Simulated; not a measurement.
# Timings for CH4SbSi: HF and r²SCAN

CH4SbSi (SMILES [CH2]=[Sb][SiH2]) has 7 atoms, and is taken here as neutral and with spin multiplicity 2. A run at the r²SCAN-D4/def2-SVP level (78 basis functions) finished in 3.6 s, on 1 thread of an Intel Xeon Platinum 8259CL (Cascade Lake). Every run below took under ten seconds.

Neighbour distances: Si–Sb 2.53 Å, C–Sb 1.98 Å, Si–H 1.47 Å, C–H 1.08 Å. Single points, run with an electronic-structure code. Settings: unrestricted. Each one ran with 1 thread of an Intel Xeon Platinum 8259CL (Cascade Lake).
- r²SCAN-D4 (def2-SVP, 78 functions; no search from other starts; core potential): 3.6 s; energy −570.08444 hartree
- HF (STO-3G, 45 functions): 2.6 s; energy −6576.63409 hartree

No cost ratio is given, since the runs differ in settings. ⟨S²⟩ of the unrestricted determinant reaches 1.44, against 0.75 for a pure spin state.

The r²SCAN-D4/def2-SVP run was launched with `dft run input.yaml --threads 1 --pin off --max-ram 2610MiB --events-out events.jsonl --progress --plain --runs-dir runs`.

Each time is the wall time of a single run on a shared host, where other jobs can slow it. The times of the program are those of a development build of December 2026. Unless noted, its times include a search for a lower state from other starts. The results hold for the settings shown, and need not be converged.
